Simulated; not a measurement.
# CHAlGa: results and run times by method

CHAlGa has 4 atoms, and is taken here with a charge of +1 and with spin multiplicity 1. A run at the CCSDT(Q)/cc-pVTZ level (121 basis functions) finished in 26 s, on one NVIDIA H100 GPU and 2 threads of an AMD EPYC 7R13 (Zen 3). Every run below took under five minutes.

Neighbour distances: Ga–C 1.91 Å, Al–C 1.86 Å, C–H 1.10 Å. Single points, run with an electronic-structure code.

| Method | Basis | Energy (hartree) | Correlation energy (hartree) | Wall time | Hardware | Notes |
| --- | --- | --- | --- | --- | --- | --- |
| PBE | cc-pVDZ (64 functions) | −2205.11681 | – | 27 s | 1 thread, AMD EPYC 7B13 (Zen 3) | unrestricted |
| r²SCAN | cc-pVDZ (64 functions) | −2205.52450 | – | 39 s | 1 thread, AMD EPYC 7B13 (Zen 3) | unrestricted |
| HF | cc-pVDZ (64 functions) | −2203.25759 | – | 9.0 s | 1 thread, AMD EPYC 7B13 (Zen 3) | unrestricted |
| B3LYP | cc-pVDZ (64 functions) | −2205.66228 | – | 23 s | 1 thread, AMD EPYC 7B13 (Zen 3) | unrestricted |
| PBE0 | cc-pVDZ (64 functions) | −2205.17461 | – | 13 s | 1 thread, AMD EPYC 7B13 (Zen 3) | unrestricted |
| ωB97M-V | cc-pVDZ (64 functions) | −2205.45590 | – | 35 s | 1 thread, AMD EPYC 7B13 (Zen 3) | unrestricted |
| B2PLYP | cc-pVDZ (64 functions) | −2205.01686 | – | 24 s | 1 thread, AMD EPYC 7B13 (Zen 3) | 20 frozen orbitals; unrestricted |
| MP2 | cc-pVDZ (64 functions) | −2203.45672 | −0.19913 | 11 s | 1 thread, AMD EPYC 7B13 (Zen 3) | 20 frozen orbitals; unrestricted; also forces |
| RPA@PBE | cc-pVDZ (64 functions) | −2203.59350 | −0.39478 | 36 s | 1 thread, AMD EPYC 7B13 (Zen 3) | 20 frozen orbitals; unrestricted |
| CCSD(T) | cc-pVDZ (64 functions) | −2203.49531 | −0.28626 | 0.90 s | 1 thread, AMD EPYC 7B13 (Zen 3) | 20 frozen orbitals; no search from other starts |
| CCSDT(Q) | cc-pVDZ (64 functions) | −2203.49817 | −0.24058 | 85 s | 1 thread, AMD EPYC 7B13 (Zen 3) | 20 frozen orbitals; unrestricted |
| CCSDT(Q) | cc-pVTZ (121 functions) | −2203.62765 | −0.27924 | 26 s | 1 × NVIDIA H100 + 2 threads, AMD EPYC 7R13 (Zen 3) | 20 frozen orbitals; unrestricted |

No ratio to PBE/cc-pVDZ is drawn for the higher levels, because of different hardware or settings or searches for a lower state. ⟨S²⟩ of the unrestricted determinant reaches 0.99, against 0.00 for a pure spin state. The T1 diagnostic reaches 0.081, so coupled cluster is less dependable here than usual.

The CCSDT(Q)/cc-pVTZ run was launched with `dft run in.yaml --threads 2 --pin off --events-out ev --progress --plain --max-ram 24576MiB --backend cuda --devices 0, --max-vram 18GiB`.

Each time is the wall time of a single run on a shared host, where other jobs can slow it. Other jobs may have used the GPU too. The program was a development build of December 2026, and later builds may differ in speed. Unless noted, its times include a search for a lower state from other starts. Results belong to these settings; their convergence is not shown here.
